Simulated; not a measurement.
# What PBEsol and HSE06 cost for Ag16Br3Cl13

The system is a periodic cell of composition Ag16Br3Cl13. A run at the HSE06 level (64 atoms, 1×1×1 k mesh) needed 24 s, on one NVIDIA GB200 GPU and 8 threads of an Arm Neoverse V2. Every run below took under a minute.

Cell: 64 atoms, space group P1, edges of 10.987 Å, angles of 90°, 20.72 Å³ per atom. Single point with forces, populations and analysis of states, computed with an electronic-structure code. Settings: plane waves to 420 eV with PAW; a 1×1×1 k mesh; no spin polarisation. HSE06 took 24 s on one NVIDIA GB200 GPU and 8 threads of an Arm Neoverse V2. Result: gap 2.15 eV, largest force 0.038 eV/Å.

Starting cell: 64 atoms, space group P1, edges of 10.982 Å, angles of 90°, 20.69 Å³ per atom. Relaxation of the atoms and part of the cell, computed with an electronic-structure code. Further output: populations. Settings: plane waves to 420 eV with PAW; a 1×1×1 shifted k mesh; no spin polarisation; symmetry off. PBEsol took 3.9 s on one NVIDIA GB200 GPU and 8 threads of an Arm Neoverse V2. Result: relaxed volume 20.72 Å³/atom, gap 1.64 eV.

The HSE06 run was launched with `dft run in.yaml --threads 8 --pin off --max-ram 118750MiB --runs-dir r --events-out ev --progress --plain --backend cuda --devices 0, --max-vram 170GiB`.

Times are wall-clock times, each measured once on a shared host, where other jobs can slow it. Other jobs may have used the GPU too. The program was a development build of December 2026, and later builds may differ in speed. Gaps are read on the k mesh, which can miss the band edges. Results belong to these settings; their convergence is not shown here.
